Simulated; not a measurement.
# The cost of calculations on Si5As3

The system is a crystal of composition Si5As3. A run at the r²SCAN level (16 atoms, 12×12×1 k mesh) finished in 72 s, on 1 thread of an Intel Xeon Platinum 8259CL (Cascade Lake). Every run below took under five minutes.

Cell: 16 atoms, space group P-3m1, edges of 3.751, 3.751 and 32.159 Å, angles of 90°, 90° and 120°, 24.49 Å³ per atom. Single points with forces and stress, run with an electronic-structure code. Settings: no spin polarisation. Hardware for each run: 1 thread of an Intel Xeon Platinum 8259CL (Cascade Lake).

| Method | Basis | k mesh | Gap (eV) | Pressure (GPa) | Largest force (eV/Å) | Wall time |
| --- | --- | --- | --- | --- | --- | --- |
| PBE | PAW, 420 eV | 6×6×1 | 1.17 | 0.1 | 0.020 | 14 s |
| r²SCAN | PAW, 500 eV | 12×12×1 | 1.27 | −1.6 | 0.270 | 72 s |

No ratio is drawn from the two times, since the runs differ in settings.

The r²SCAN run was launched with `dft run input.yaml --threads 1 --pin off --max-ram 2560MiB --backend cpu --events-out ev --progress --plain --runs-dir out`.

Times are wall-clock times, each measured once on a host shared with other jobs, which makes it rough. The program was a development build of December 2026, and later builds may differ in speed. Gaps are read on the k mesh, which can miss the band edges. Results belong to these settings; their convergence is not shown here.
